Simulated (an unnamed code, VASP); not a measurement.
LaAsS: PBEsol and r²SCAN

The system is a crystal of composition LaAsS. A relaxation of cell and atoms at the r²SCAN+rVV10 level (12 atoms, 2×6×6 k mesh) took 7.3 min in the unnamed code, on 4 threads of an Arm Neoverse N1.

Starting cell: 12 atoms, space group Pnma, edges of 17.497, 3.934 and 4.006 Å, angles of 90°, 22.98 Å³ per atom. Relaxation of cell and atoms, run with the unnamed code. Settings: plane waves to 500 eV with PAW; a 2×6×6 k mesh; no spin polarisation. r²SCAN+rVV10 took 7.3 min on 4 threads of an Arm Neoverse N1. Result: relaxed volume 23.74 Å³/atom, gap 0.43 eV.

The cell is the same as at the start above. Single point with forces and stress, computed with VASP 6.6.1. Settings: plane waves to 500 eV with PAW (As, La, S); a 2×6×6 k mesh; no spin polarisation; PBEsol. Result: gap 0.17 eV, pressure 0.0 GPa, largest force 0.046 eV/Å.

The r²SCAN+rVV10 run was launched with:
    dft run input.yaml --threads 4 --pin off --max-ram 4608MiB --backend cpu --events-out ev --progress --plain --runs-dir out

Each time is the wall time of a single run on a host shared with other jobs, which makes it rough. The unnamed code was a development build of December 2026, and later builds may differ in speed. Gaps are read on the k mesh, which can miss the band edges. The results hold for the settings shown, and need not be converged.
